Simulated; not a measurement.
C6H8CuN at 8 levels of theory: results, times and hardware

C6H8CuN has 16 atoms, and is taken here as neutral and with spin multiplicity 1. A run at the RPA@PBE/def2-TZVP level (310 basis functions) took 16 s, on 4 threads of an Arm Neoverse V1, building on an earlier run.

Neighbour distances include: Cu–N 1.96 Å, Cu–C 1.87 Å, C–C 1.40 to 1.41 Å, N–H 1.02 Å. Single points, run with an electronic-structure code. Settings: no search from other starts. Each one ran with 4 threads of an Arm Neoverse V1.

Method      Basis                      Energy (hartree)  Correlation energy (hartree)  HOMO–LUMO gap (eV)  Dipole (D)  Wall time  Notes
PBE-D4      def2-TZVP (310 functions)  −1928.26239       –                             3.29                7.28        6.5 s      started from an earlier run; also forces
r²SCAN-D4   def2-TZVP (310 functions)  −1928.68333       –                             3.92                –           11 s       started from an earlier run
HF          STO-3G (61 functions)      −1902.94829       –                             6.89                –           0.90 s
B3LYP-D4    def2-TZVP (310 functions)  −1928.94049       –                             4.66                –           9.0 s      started from an earlier run
PBE0-D4     def2-TZVP (310 functions)  −1928.27581       –                             5.12                –           10 s       started from an earlier run
r²SCANh-D4  def2-TZVP (310 functions)  −1928.64480       –                             4.60                –           15 s       started from an earlier run
MP2         def2-TZVP (310 functions)  −1926.97229       −1.62915                      –                   –           13 s       16 frozen orbitals; started from an earlier run
RPA@PBE     def2-TZVP (310 functions)  −1927.63058       −2.39302                      –                   –           16 s       16 frozen orbitals; started from an earlier run

No ratio to PBE-D4/def2-TZVP is drawn for the higher levels, since the runs differ in settings.

The RPA@PBE/def2-TZVP run was launched with:
    dft run in.yaml --threads 4 --pin off --events-out ev --progress --plain --max-ram 4787MiB

Times are wall-clock times, each measured once on a shared host, where other jobs can slow it. The times of the program are those of a development build of December 2026. Results belong to these settings; their convergence is not shown here.
